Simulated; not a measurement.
What PBE and HSE06 cost for Mo17S37

The system is a supercell of composition Mo17S37 with a charge of +2 per cell. A run at the HSE06 level (54 atoms, 1×1×1 shifted k mesh) took 33 s, on one NVIDIA H100 GPU and 2 threads of an AMD EPYC 7R13 (Zen 3), building on an earlier run. Every run below took under a minute.

Cell: 54 atoms, edges of 9.367, 9.367 and 12.083 Å, angles of 90°, 90° and 120°, 17.00 Å³ per atom. Single points with forces, run with an electronic-structure code. Settings: a 1×1×1 shifted k mesh; no spin polarisation. Each one ran with one NVIDIA H100 GPU and 2 threads of an AMD EPYC 7R13 (Zen 3).

Method  Basis                         Gap (eV)  Largest force (eV/Å)  Wall time  Notes
LDA     PAW (an earlier set), 420 eV  0.16      0.401                 11 s
PBE     PAW (an earlier set), 550 eV  0.17      0.019                 11 s
r²SCAN  PAW (an earlier set), 500 eV  0.18      0.248                 14 s
HSE06   PAW (an earlier set), 420 eV  –         0.613                 33 s       started from an earlier run; also populations and analysis of states

No ratio to PBE is drawn for r²SCAN or HSE06, since the runs differ in settings. At one k point in this cell, the results of HSE06 may be off.

Times are wall-clock times, each measured once on a host shared with other jobs, which makes it rough. Other jobs may have used the GPU too. The program was a development build of December 2026, and later builds may differ in speed. Gaps lie between the cell's highest filled and lowest empty level on the k mesh. The 1×1×1 mesh is coarse, and a denser one would cost more. Results belong to these settings; their convergence is not shown here.
